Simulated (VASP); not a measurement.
# What PBEsol and r²SCAN cost for Tl3AsSe3S

The system is a supercell of composition Tl3AsSe3S. A run at the r²SCAN level (8 atoms, 3×3×3 shifted k mesh) finished in 6.2 min in VASP, with 1 MPI rank on an AMD EPYC (Zen 5).

Cell: 8 atoms, edges of 6.501, 6.439 and 6.367 Å, angles of 105.2°, 106° and 105.1°, 28.85 Å³ per atom. Single points with forces and stress, computed with VASP 6.6.1. Settings: no spin polarisation. Each run used 1 MPI rank on an AMD EPYC (Zen 5).

| Method | Basis | k mesh | Gap (eV) | Pressure (GPa) | Largest force (eV/Å) | Wall time |
| --- | --- | --- | --- | --- | --- | --- |
| PBEsol | PAW (As, S, Se, Tl_d), 400 eV | 4×4×4 shifted | none | 1.5 | 3.155 | 2.5 min |
| r²SCAN | PAW (As, S, Se, Tl_d), 440 eV | 3×3×3 shifted | none | 2.9 | 2.860 | 6.2 min |

No cost ratio is given, since the runs differ in settings. The forces show that the atoms are well away from equilibrium. The time of r²SCAN includes a first step with PBE, which took 83 s.

Each step of the r²SCAN run was launched with `mpirun -np 1 vasp_std > vasp.out`.

Times are wall-clock times, each measured once on a host shared with other jobs, which makes it rough. The results hold for the settings shown, and need not be converged.
